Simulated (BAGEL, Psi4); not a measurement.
# Timings for CrCl2: HF and MP2

CrCl2 has 3 atoms, and is taken here with a charge of −1 and with spin multiplicity 4, which need not be its ground state. A run at the MP2/def2-SVPD level (88 basis functions) finished in 2.7 s in Psi4, on 1 thread of an Intel Xeon 6975P-C (Granite Rapids).

Neighbour distances: Cr–Cl 2.08 Å. Single point, run with Psi4 1.11. Settings: def2-SVPD (88 functions); unrestricted; DKH3; density fitting; density fitting for correlation. MP2 (19 frozen orbitals) took 2.7 s on 1 thread of an Intel Xeon 6975P-C (Granite Rapids). Result: energy −1969.87286 hartree, correlation energy −0.40157 hartree.

The highest filled level lies above zero in at least one run, where the extra charge is then held only by the finite basis.

The geometry is the same as above. Single point, computed with BAGEL 1.2.2. Settings: def2-SVPD (88 functions); restricted open-shell; density fitting with qzvpp-jkfit. HF took 11 s on 1 thread of an Intel Xeon at 2.5 GHz (Skylake/Cascade Lake). Result: energy −1961.99014 hartree.

The MP2 run was launched with `psi4 input.inp input.out -n 1`.

Each time is the wall time of a single run on a shared host, where other jobs can slow it. Results belong to these settings; their convergence is not shown here.
